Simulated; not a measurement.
# PdSe2: results and run times by method

PdSe2 has 3 atoms, and is taken here as neutral and with spin multiplicity 1. A run at the CCSD(T)/def2-TZVPP level (152 basis functions) finished in 41 s, on 4 threads of an Arm Neoverse V1, building on an earlier run. Every run below took under a minute.

Neighbour distances: Pd–Se 2.40 Å, Se–Se 2.30 Å. Single points, run with an electronic-structure code. Settings: no search from other starts; core potential; started from an earlier run. Each one ran with 4 threads of an Arm Neoverse V1.

| Method | Basis | Energy (hartree) | Correlation energy (hartree) | HOMO–LUMO gap (eV) | Dipole (D) | Wall time | Notes |
| --- | --- | --- | --- | --- | --- | --- | --- |
| PBE-D4 | def2-TZVP (136 functions) | −4930.36932 | – | – | – | 1.6 s |  |
| revPBE-D4 | def2-TZVP (136 functions) | −4930.73545 | – | – | – | 1.4 s |  |
| B97M-V | def2-TZVP (136 functions) | −4930.16032 | – | 0.25 | – | 6.5 s |  |
| r²SCAN-D4 | def2-TZVP (136 functions) | −4931.07734 | – | 0.02 | – | 3.6 s |  |
| CAM-B3LYP-D4 | def2-TZVP (136 functions) | −4931.25313 | – | 3.89 | – | 3.6 s |  |
| HSE06-D4 | def2-TZVP (136 functions) | −4930.48550 | – | 0.91 | 3.30 | 3.1 s | also forces |
| PBE0-D4 | def2-TZVP (136 functions) | −4930.47941 | – | 1.67 | – | 2.4 s |  |
| B2PLYP | def2-TZVP (136 functions) | −4930.15553 | – | – | – | 3.8 s | 18 frozen orbitals |
| MP2 | def2-TZVP (136 functions) | −4927.79414 | −1.05265 | – | – | 2.7 s | 18 frozen orbitals |
| CCSD(T) | def2-TZVPP (152 functions) | −4927.97034 | −1.22706 | – | – | 41 s | 18 frozen orbitals |

No ratio to PBE-D4/def2-TZVP is drawn for the higher levels, because of different settings or a start from an earlier run.

The CCSD(T)/def2-TZVPP run was launched with `dft run in.yaml --threads 4 --pin off --events-out ev --progress --plain --max-ram 3916MiB`.

Each time is the wall time of a single run on a shared host, where other jobs can slow it. The program was a development build of December 2026, and later builds may differ in speed. Results belong to these settings; their convergence is not shown here.
